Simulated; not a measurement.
# Cu4Al: results and run times by method

The system is a crystal of composition Cu4Al. A run at the r²SCAN level (5 atoms, 10×10×10 k mesh) finished in 75 s, on 1 thread of an Intel Xeon Platinum 8375C (Ice Lake). Every run below took under five minutes.

Cell: 5 atoms, space group I4/m, edges of 4.510 Å, angles of 99.4°, 99.4° and 132.4°, 12.40 Å³ per atom. Single points with forces and stress, run with an electronic-structure code. Settings: a 10×10×10 k mesh; no spin polarisation. Hardware for each run: 1 thread of an Intel Xeon Platinum 8375C (Ice Lake).

| Method | Basis | Gap (eV) | Pressure (GPa) | Largest force (eV/Å) | Wall time | Notes |
| --- | --- | --- | --- | --- | --- | --- |
| PBE | PAW, 420 eV | none | 0.0 | 0.001 | 2.9 min | also bands on a path, DOS, Bader charges, populations and fields on a grid |
| r²SCAN | PAW, 500 eV | none | −5.4 | 0.023 | 75 s |  |

No cost ratio is given, since the runs differ in settings.

The r²SCAN run was launched with `dft run input.yaml --threads 1 --pin off --max-ram 2560MiB --backend cpu --events-out ev --progress --plain --runs-dir out`.

Times are wall-clock times, each measured once on a host shared with other jobs, which makes it rough. The times of the program are those of a development build of December 2026. The results hold for the settings shown, and need not be converged.
